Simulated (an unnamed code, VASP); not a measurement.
# What r²SCAN cost for KNa3H4

The system is a crystal of composition KNa3H4. A relaxation of cell and atoms at the r²SCAN+rVV10 level (8 atoms, 6×6×6 k mesh) finished in 13 min in VASP, with 1 MPI rank on an AMD EPYC (Zen 5).

Starting cell: 8 atoms, space group Im-3m, edges of 5.310 Å, angles of 109.5°, 14.41 Å³ per atom. Relaxation of cell and atoms, run with VASP 6.6.1. Settings: plane waves to 550 eV with PAW (H, K_sv, Na_pv); a 6×6×6 k mesh; no spin polarisation. r²SCAN+rVV10 took 13 min with 1 MPI rank on an AMD EPYC (Zen 5). Result: relaxed volume 14.21 Å³/atom, gap 1.24 eV.

The time of r²SCAN+rVV10 includes a first relaxation with PBE, which took 1.9 min.

Starting cell: 8 atoms, space group I-43m, edges of 5.585 Å, angles of 109.5°, 16.76 Å³ per atom. Relaxation of cell and atoms, run with the unnamed code. Settings: plane waves to 420 eV with PAW; a 6×6×6 k mesh; no spin polarisation; PBEsol. Result: relaxed volume 14.41 Å³/atom, gap 0.54 eV.

Each step of the r²SCAN+rVV10 run was launched with `mpirun -np 1 vasp_std > vasp.out`.

Times are wall-clock times, each measured once on a shared host, where other jobs can slow it. The unnamed code was a development build of December 2026. Gaps are read on the k mesh, which can miss the band edges. The results hold for the settings shown, and need not be converged.
